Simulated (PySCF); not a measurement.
What OPBE and PBE0 cost for C2H2F3S

C2H2F3S (SMILES FC(F)(F)C[S-]) has 8 atoms, and is taken here with a charge of −1 and with spin multiplicity 1. A TDDFT calculation at the PBE0/def2-SVPD level (152 basis functions) finished in 11 s in PySCF, on 1 thread of an Arm Neoverse V1. Every run below took under a minute.

Neighbour distances: C–S 1.80 Å, C–F 1.34 to 1.39 Å, C–C 1.50 Å, C–H 1.10 Å. TDDFT calculations with polarisability, computed with PySCF 2.14.0 (with in-house routines). Settings: def2-SVPD (152 functions); density fitting. Each run used 1 thread of an Arm Neoverse V1.

Method  Lowest singlet excitation (eV)  HOMO–LUMO gap (eV)  Wall time  Notes
OPBE    3.04                            3.01                14 s       3 singlets and 2 triplets
PBE0    3.86                            4.84                11 s       6 singlets and 2 triplets

No cost ratio is given, since the runs differ in settings.

Each time is the wall time of a single run on a host shared with other jobs, which makes it rough. The results hold for the settings shown, and need not be converged.
